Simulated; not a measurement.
# The cost of calculations on C4H8SSi

C4H8SSi (SMILES C=CC1CS[SiH2]1) has 14 atoms, and is taken here as neutral and with spin multiplicity 1. A run at the r²SCAN-D4/def2-SVP level (132 basis functions) took 1.9 s, on 4 threads of an Arm Neoverse V1.

Neighbour distances include: Si–S 2.15 Å, C–S 1.84 Å, Si–C 1.92 Å, C–C 1.32 to 1.54 Å. Single points, computed with an electronic-structure code. Hardware for each run: 4 threads of an Arm Neoverse V1.
- r²SCAN-D4 (def2-SVP, 132 functions; no search from other starts): 1.9 s; energy −844.42184 hartree
- HF (STO-3G, 46 functions): 0.18 s; energy −833.03959 hartree

No ratio is drawn from the two times, since the runs differ in settings.

The r²SCAN-D4/def2-SVP run was launched with `dft run input.yaml --threads 4 --pin off --max-ram 7830MiB --events-out events.jsonl --progress --plain --runs-dir runs`.

Times are wall-clock times, each measured once on a shared host, where other jobs can slow it. The program was a development build of December 2026, and later builds may differ in speed. Unless noted, its times include a search for a lower state from other starts. Results belong to these settings; their convergence is not shown here.
